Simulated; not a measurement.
# How long does CCSD(T) take for C3H9BOSi?

C3H9BOSi (SMILES BC1COC1[SiH3]) has 15 atoms, and is taken here as neutral and with spin multiplicity 1. A run at the CCSD(T)/def2-SVP level (133 basis functions) finished in 9.9 s, on 2 threads of an Intel Xeon 6975P-C (Granite Rapids). Every run below took under a minute.

Neighbour distances include: Si–C 1.90 Å, C–O 1.42 to 1.43 Å, C–C 1.53 to 1.57 Å, B–C 1.54 Å. Single points, computed with an electronic-structure code. Each run used 2 threads of an Intel Xeon 6975P-C (Granite Rapids).

| Method | Basis | Energy (hartree) | Correlation energy (hartree) | Wall time | Notes |
| --- | --- | --- | --- | --- | --- |
| MP2 | def2-TZVPP (323 functions) | −508.30192 | −0.97174 | 7.5 s | 10 frozen orbitals |
| CCSD(T) | def2-SVP (133 functions) | −507.86217 | −0.88147 | 9.9 s | 10 frozen orbitals |

No ratio is drawn from the two times, since the runs differ in settings.

Another geometry was used too. Neighbour distances include: Si–C 1.90 Å, C–O 1.43 to 1.44 Å, C–C 1.53 to 1.56 Å, B–C 1.56 Å. Single point, computed with an electronic-structure code. Settings: def2-SVP (133 functions); no search from other starts. r²SCAN-D4 took 1.6 s on 2 threads of an Intel Xeon 6975P-C (Granite Rapids). Result: energy −508.79873 hartree, HOMO–LUMO gap 3.75 eV.

The CCSD(T)/def2-SVP run was launched with `dft run input.yaml --threads 2 --pin off --max-ram 5220MiB --events-out events.jsonl --progress --plain --runs-dir runs`.

Times are wall-clock times, each measured once on a host shared with other jobs, which makes it rough. The times of the program are those of a development build of December 2026. Unless noted, its times include a search for a lower state from other starts. Results belong to these settings; their convergence is not shown here.
